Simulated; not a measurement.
# C5F8: results and run times by method

C5F8 (SMILES FC1=C(F)C(F)(F)C(F)(F)C1(F)F) has 13 atoms, and is taken here as neutral and with spin multiplicity 1. A run at the B2PLYP/def2-TZVPPD level needed 36 s, on 8 threads of an Arm Neoverse V1. Every run below took under a minute.

Neighbour distances: C–F 1.31 to 1.35 Å, C–C 1.33 to 1.56 Å. Single points, computed with an electronic-structure code. Settings: def2-TZVPPD. Each one ran with 8 threads of an Arm Neoverse V1.

| Method | Energy (hartree) | Wall time | Notes |
| --- | --- | --- | --- |
| LDA | −982.94618 | 4.3 s |  |
| PBE-D4 | −988.70812 | 7.5 s |  |
| r²SCAN-D4 | −989.24223 | 14 s |  |
| B3LYP-D4 | −989.66700 | 13 s |  |
| PBE0-D4 | −988.70115 | 12 s |  |
| ωB97M-V | −989.43656 | 34 s |  |
| B2PLYP | −989.08421 | 36 s | 13 frozen orbitals |

At the same numerical settings on the same kind of machine, r²SCAN-D4 took about 1.9 times as long as PBE-D4, ωB97M-V about 4.5 times and B2PLYP about 4.8 times.

The B2PLYP run was launched with `dft run input.yaml --threads 8 --pin off --max-ram 22528MiB --backend cpu --events-out ev --progress --plain --runs-dir out`.

Each time is the wall time of a single run on a shared host, where other jobs can slow it. The times of the program are those of a development build of December 2026. Unless noted, its times include a search for a lower state from other starts. Results belong to these settings; their convergence is not shown here.
